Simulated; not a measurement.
# The cost of calculations on AlH4O3F

AlH4O3F has 9 atoms, and is taken here as neutral and with spin multiplicity 1. A run at the CCSD(T)/def2-TZVPP level (222 basis functions) took 44 s, on 8 threads of an Arm Neoverse V2.

Neighbour distances: Al–F 1.66 Å, Al–O 1.71 to 1.95 Å, O–H 0.95 to 0.97 Å. The geometry need not be a minimum. Single points, run with an electronic-structure code. Each one ran with 8 threads of an Arm Neoverse V2.

| Method | Basis | Energy (hartree) | Correlation energy (hartree) | HOMO–LUMO gap (eV) | Wall time | Notes |
| --- | --- | --- | --- | --- | --- | --- |
| LDA | def2-TZVPP (222 functions) | −567.43519 | – | – | 0.55 s |  |
| PBE-D4 | def2-TZVPP (222 functions) | −570.27640 | – | – | 0.75 s |  |
| B97M-V | def2-TZVPP (222 functions) | −570.58123 | – | – | 3.0 s |  |
| r²SCAN-D4 | def2-TZVPP (222 functions) | −570.57668 | – | – | 1.5 s |  |
| B3LYP-D4 | def2-TZVPP (222 functions) | −570.78462 | – | – | 0.95 s |  |
| PBE0-D4 | def2-TZVPP (222 functions) | −570.29956 | – | 8.18 | 1.1 s |  |
| ωB97M-V | def2-TZVPP (222 functions) | −570.64432 | – | – | 3.0 s |  |
| PBE-QIDH | def2-TZVPP (222 functions) | −570.17723 | – | – | 1.8 s | 9 frozen orbitals |
| MP2 | def2-QZVPP (418 functions) | −569.86797 | −1.16672 | – | 6.0 s | 9 frozen orbitals |
| RPA@PBE | def2-TZVPP (222 functions) | −570.24131 | −1.62172 | – | 2.0 s | 9 frozen orbitals |
| CCSD(T) | def2-TZVPP (222 functions) | −569.79424 | −1.11719 | – | 44 s | 9 frozen orbitals |

On like hardware and at like settings, PBE-QIDH/def2-TZVPP took about 0.60 times as long as B97M-V/def2-TZVPP, RPA@PBE/def2-TZVPP about 0.65 times and CCSD(T)/def2-TZVPP about 14 times. A ratio under one can come from fewer iterations or a quieter host. No ratio to B97M-V/def2-TZVPP is drawn for B3LYP-D4/def2-TZVPP or MP2/def2-QZVPP, because of different settings or a very short run.

The CCSD(T)/def2-TZVPP run was launched with `dft run in.yaml --threads 8 --pin off --events-out ev --progress --plain --max-ram 19148MiB`.

Each time is the wall time of a single run on a shared host, where other jobs can slow it. The program was a development build of December 2026, and later builds may differ in speed. Unless noted, its times include a search for a lower state from other starts. The results hold for the settings shown, and need not be converged.
